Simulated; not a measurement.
# Timings for C16H16Hf: PBE, PBE0 and more

C16H16Hf has 33 atoms, and is taken here as neutral and with spin multiplicity 3, which need not be its ground state. A run at the PBE0-D4/def2-TZVP level (632 basis functions) took 21 s, on one NVIDIA H100 GPU and 2 threads of an AMD EPYC 7R13 (Zen 3). Every run below took under a minute.

Neighbour distances: Hf–C 2.21 to 2.57 Å, C–C 1.24 to 1.50 Å, C–H 1.08 to 1.11 Å. Single points, computed with an electronic-structure code. Settings: def2-TZVP (632 functions); unrestricted; no search from other starts; density fitting; core potential. Each run used one NVIDIA H100 GPU and 2 threads of an AMD EPYC 7R13 (Zen 3).
- PBE-D4 (started from an earlier run): 20 s; energy −666.66483 hartree
- r²SCAN-D4 (started from an earlier run): 21 s; energy −667.09641 hartree
- PBE0-D4: 21 s; energy −666.67941 hartree

No ratio to PBE-D4 is drawn for r²SCAN-D4 or PBE0-D4, because of different settings or a start from an earlier run. A busy host probably lengthened the runs of PBE-D4 and r²SCAN-D4.

The PBE0-D4 run was launched with `dft run in.yaml --threads 2 --pin off --events-out ev --progress --plain --max-ram 32768MiB --backend cuda --devices 0, --max-vram 18GiB`.

Each time is the wall time of a single run on a shared host, where other jobs can slow it. Other jobs may have used the GPU too. The program was a development build of December 2026, and later builds may differ in speed. Results belong to these settings; their convergence is not shown here.
